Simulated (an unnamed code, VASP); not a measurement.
# Timings for SiC: PBE, HSE06 and more

The system is a sheet of composition SiC. A run at the HSE06 level (2 atoms, 6×6×1 k mesh) finished in 1.8 min in VASP, with 1 MPI rank on an Intel Xeon Platinum 8375C (Ice Lake).

Cell: 2 atoms, edges of 3.091, 3.091 and 16.000 Å, angles of 90°, 90° and 120°. Single points with forces and stress, run with VASP 6.6.1. Settings: no spin polarisation.
- PBE (plane waves to 520 eV with PAW (C, Si); 12×12×1 mesh): 81 s with 1 MPI rank on an Intel Xeon Platinum 8259CL (Cascade Lake); gap 2.55 eV
- r²SCAN (plane waves to 580 eV with PAW (C, Si); 12×12×1 mesh): 95 s with 1 MPI rank on an AMD EPYC 7R13 (Zen 3); gap 2.83 eV
- HSE06 (plane waves to 520 eV with PAW (C, Si); 6×6×1 mesh; also fields on a grid): 1.8 min with 1 MPI rank on an Intel Xeon Platinum 8375C (Ice Lake); gap 3.34 eV
- PBE0 (plane waves to 520 eV with PAW (C, Si); 6×6×1 mesh): 77 s with 1 MPI rank on an Intel Xeon Platinum 8488C (Sapphire Rapids); gap 4.07 eV

No ratio to PBE is drawn for r²SCAN, HSE06 or PBE0, since the runs differ in hardware and settings. The times of r²SCAN, HSE06 and PBE0 include a first step with PBE, which took 35 s, 13 s and 11 s.

Another structure of this composition, at the start: 2 atoms, edges of 3.090, 3.090 and 14.000 Å, angles of 90°, 90° and 120°. Relaxations of the atoms and part of the cell, computed with the unnamed code. Further output: fields on a grid. Settings: a 12×12×1 k mesh; no spin polarisation. Each run used 4 threads of an Intel Xeon Platinum 8488C (Sapphire Rapids).
- PBE (plane waves to 420 eV with PAW (an earlier set)): gap 2.54 eV
- r²SCAN+rVV10 (plane waves to 500 eV with PAW (an earlier set)): gap 2.86 eV

Each step of the HSE06 run was launched with `mpirun -np 1 vasp_std > vasp.out`.

Each time is the wall time of a single run on a host shared with other jobs, which makes it rough. The unnamed code was a development build of December 2026. Gaps are read on the k mesh, which can miss the band edges. The results hold for the settings shown, and need not be converged.
